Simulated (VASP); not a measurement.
# Timings for Co4C8H: PBE and r²SCAN

The system is an interface cell of composition Co4C8H. A run at the r²SCAN+rVV10 level (13 atoms, 12×12×1 k mesh) took 57 min in VASP, with 1 MPI rank on an Intel Xeon.

Starting cell: 13 atoms, edges of 2.515, 2.515 and 27.602 Å, angles of 90°, 90° and 120°. Relaxation of the atoms, computed with VASP 6.6.1. Further output: populations. Settings: plane waves to 520 eV with PAW (C, Co, H); a 10×10×1 k mesh; spin-polarised. PBE-D3(BJ) took 53 min with 1 MPI rank on an AMD EPYC (Zen 5). Result: no gap, net moment 6.20 μB.

Another structure of this composition: 13 atoms, edges of 2.516, 2.516 and 26.949 Å, angles of 90°, 90° and 120°. Single point with forces, stress and populations, run with VASP 6.6.1. Settings: plane waves to 580 eV with PAW (C, Co, H); a 12×12×1 k mesh; spin-polarised. r²SCAN+rVV10 took 57 min with 1 MPI rank on an Intel Xeon. Result: no gap, largest force 0.061 eV/Å, net moment 7.30 μB.

The time of r²SCAN+rVV10 includes a first step with PBE, which took 23 min.

Each step of the r²SCAN+rVV10 run was launched with `mpirun -np 1 vasp_std > vasp.out`.

Times are wall-clock times, each measured once on a shared host, where other jobs can slow it. The results hold for the settings shown, and need not be converged.
